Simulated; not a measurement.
# How long does PBE0 take for NbSe4?

NbSe4 has 5 atoms, and is taken here with a charge of −3 and with spin multiplicity 3, which need not be its ground state. A run at the PBE0-D4/def2-TZVPD level (268 basis functions) finished in 99 s, on 4 threads of an Intel Xeon 6975P-C (Granite Rapids).

Neighbour distances: Nb–Se 2.46 Å. Single points, run with an electronic-structure code. Settings: def2-TZVPD (268 functions); unrestricted; no search from other starts; core potential. Each run used 4 threads of an Intel Xeon 6975P-C (Granite Rapids).

| Method | Energy (hartree) | Wall time | Notes |
| --- | --- | --- | --- |
| PBE-D4 | −9661.88332 | 40 s | started from an earlier run |
| r²SCAN-D4 | −9663.26931 | 2.0 min | started from an earlier run |
| PBE0-D4 | −9662.12215 | 99 s |  |

No ratio to PBE-D4 is drawn for r²SCAN-D4 or PBE0-D4, because of different settings or a start from an earlier run. The highest filled level lies above zero in at least one run, where the extra charge is then held only by the finite basis.

The PBE0-D4 run was launched with `dft run in.yaml --threads 4 --pin off --events-out ev --progress --plain --max-ram 8704MiB`.

Times are wall-clock times, each measured once on a host shared with other jobs, which makes it rough. The program was a development build of December 2026, and later builds may differ in speed. The results hold for the settings shown, and need not be converged.
